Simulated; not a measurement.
# AlN2H2 at 2 levels of theory: results, times and hardware

AlN2H2 (SMILES N#[N+][AlH2]) has 5 atoms, and is taken here with a charge of +1 and with spin multiplicity 3, which need not be its ground state. A run at the PBE0/def2-TZVPD level (135 basis functions) finished in 11 s, on 1 thread of an Arm Neoverse N1.

Neighbour distances: Al–N 2.16 Å, N–N 1.10 Å, Al–H 1.55 Å. Single point, computed with an electronic-structure code. Settings: def2-TZVPD (135 functions); unrestricted. PBE0 took 11 s on 1 thread of an Arm Neoverse N1. Result: energy −352.46558 hartree.

Another geometry was used too. Neighbour distances: Al–N 2.01 Å, N–N 1.09 Å, Al–H 1.52 Å. Single point, run with an electronic-structure code. Settings: def2-SVP (56 functions); unrestricted; no search from other starts. r²SCAN-D4 took 3.9 s on 1 thread of an Arm Neoverse N1. Result: energy −352.41694 hartree.

The PBE0/def2-TZVPD run was launched with `dft run input.yaml --threads 1 --pin off --max-ram 2610MiB --events-out events.jsonl --progress --plain --runs-dir runs`.

Times are wall-clock times, each measured once on a host shared with other jobs, which makes it rough. The times of the program are those of a development build of December 2026. Unless noted, its times include a search for a lower state from other starts. The results hold for the settings shown, and need not be converged.
